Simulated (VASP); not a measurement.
# How long does r²SCAN take for Hg2Cd2Se4?

The system is a slab of composition Hg2Cd2Se4. A run at the r²SCAN level (8 atoms, 7×7×1 k mesh) took 15 min in VASP, with 1 MPI rank on an AMD EPYC (Zen 5).

Cell: 8 atoms, edges of 4.363, 4.363 and 26.551 Å, angles of 90°, 90° and 120°. Single points with forces and stress, run with VASP 6.6.1. Settings: a 7×7×1 k mesh; no spin polarisation.
- PBE (plane waves to 400 eV with PAW (Cd, Hg, Se)): 5.2 min with 1 MPI rank on an Intel Xeon (Emerald Rapids); no gap, largest force 0.834 eV/Å
- r²SCAN (plane waves to 440 eV with PAW (Cd, Hg, Se); also fields on a grid): 15 min with 1 MPI rank on an AMD EPYC (Zen 5); no gap, largest force 0.869 eV/Å

No cost ratio is given, since the runs differ in hardware and settings. The forces show that the atoms are well away from equilibrium. The time of r²SCAN includes a first step with PBE, which took 4.0 min.

Each step of the r²SCAN run was launched with `mpirun -np 1 vasp_std > vasp.out`.

Times are wall-clock times, each measured once on a host shared with other jobs, which makes it rough. The results hold for the settings shown, and need not be converged.
